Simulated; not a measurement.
Timings for C6H16GeO2: PBE, B2PLYP and more

C6H16GeO2 has 25 atoms, and is taken here with a charge of +1 and with spin multiplicity 2. A run at the B2PLYP/def2-TZVP level (392 basis functions) took 4.4 s, on one NVIDIA H100 GPU and 2 threads of an AMD EPYC 7R13 (Zen 3), building on an earlier run.

Neighbour distances include: Ge–O 1.80 to 1.81 Å, Ge–C 1.95 to 1.96 Å, C–O 1.42 Å, C–C 1.52 Å. Single points, computed with an electronic-structure code. Settings: def2-TZVP (392 functions); unrestricted; no search from other starts. Hardware for each run: one NVIDIA H100 GPU and 2 threads of an AMD EPYC 7R13 (Zen 3).

Method   Energy (hartree)  Wall time  Notes
PBE-D4   −2464.81893       2.3 s      started from an earlier run
PBE0-D4  −2464.89249       4.6 s
B2PLYP   −2464.87048       4.4 s      17 frozen orbitals; started from an earlier run

No ratio to PBE-D4 is drawn for PBE0-D4 or B2PLYP, because of different settings or a start from an earlier run.

The B2PLYP run was launched with:
    dft run in.yaml --threads 2 --pin off --events-out ev --progress --plain --max-ram 22528MiB --backend cuda --devices 0, --max-vram 18GiB

Each time is the wall time of a single run on a shared host, where other jobs can slow it. Other jobs may have used the GPU too. The program was a development build of December 2026, and later builds may differ in speed. The results hold for the settings shown, and need not be converged.
